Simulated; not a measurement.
C4H8O3Si: results and run times by method

C4H8O3Si (SMILES C=C(CC(=O)O)O[SiH3]) has 16 atoms, and is taken here as neutral and with spin multiplicity 1. A run at the r²SCAN-D4/def2-SVP level (156 basis functions) needed 0.74 s, on 4 threads of an AMD EPYC 9R45 (Zen 5). Every run below took under ten seconds.

Neighbour distances include: Si–O 1.63 Å, C–O 1.20 to 1.34 Å, C–C 1.33 to 1.51 Å, Si–H 1.45 to 1.47 Å. Single points, run with an electronic-structure code. Each run used 4 threads of an AMD EPYC 9R45 (Zen 5).

Method     Basis                     Energy (hartree)  Wall time  Notes
r²SCAN-D4  def2-SVP (156 functions)  −671.81075        0.74 s     no search from other starts
HF         STO-3G (52 functions)     −661.36645        0.12 s

No ratio is drawn from the two times, since the runs differ in settings.

The r²SCAN-D4/def2-SVP run was launched with:
    dft run input.yaml --threads 4 --pin off --max-ram 7830MiB --events-out events.jsonl --progress --plain --runs-dir runs

Times are wall-clock times, each measured once on a host shared with other jobs, which makes it rough. The program was a development build of December 2026, and later builds may differ in speed. Unless noted, its times include a search for a lower state from other starts. Results belong to these settings; their convergence is not shown here.
